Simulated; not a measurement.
How long does B3LYP take for C4H3Se?

C4H3Se has 8 atoms, and is taken here with a charge of +1 and with spin multiplicity 1. A run at the B3LYP/6-31G* level (101 basis functions) needed 38 s, on 1 thread of an Arm Neoverse V1. Every run below took under a minute.

Neighbour distances: C–Se 1.84 to 1.87 Å, C–C 1.34 to 1.43 Å, C–H 1.08 Å. Single points, computed with an electronic-structure code.

Method  Basis                     Energy (hartree)  HOMO–LUMO gap (eV)  Wall time  Hardware                    Notes
HF      STO-3G (41 functions)     −2524.50359       8.56                0.95 s     1 thread, Arm Neoverse V1
B3LYP   6-31G* (101 functions)    −2555.04558       1.18                38 s       1 thread, Arm Neoverse V1
B3LYP5  def2-SVP (103 functions)  −2554.72625       –                   8.5 s      4 threads, Arm Neoverse V2  unrestricted

No ratio to HF/STO-3G is drawn for B3LYP/6-31G* or B3LYP5/def2-SVP, since the runs differ in hardware or settings. ⟨S²⟩ of the unrestricted determinant reaches 1.01, against 0.00 for a pure spin state.

The B3LYP/6-31G* run was launched with:
    dft run job.yaml --threads 1 --pin off --max-ram 2610MiB --events-out events.jsonl --progress --plain --runs-dir runs

Each time is the wall time of a single run on a host shared with other jobs, which makes it rough. The times of the program are those of a development build of December 2026. Unless noted, its times include a search for a lower state from other starts. The results hold for the settings shown, and need not be converged.
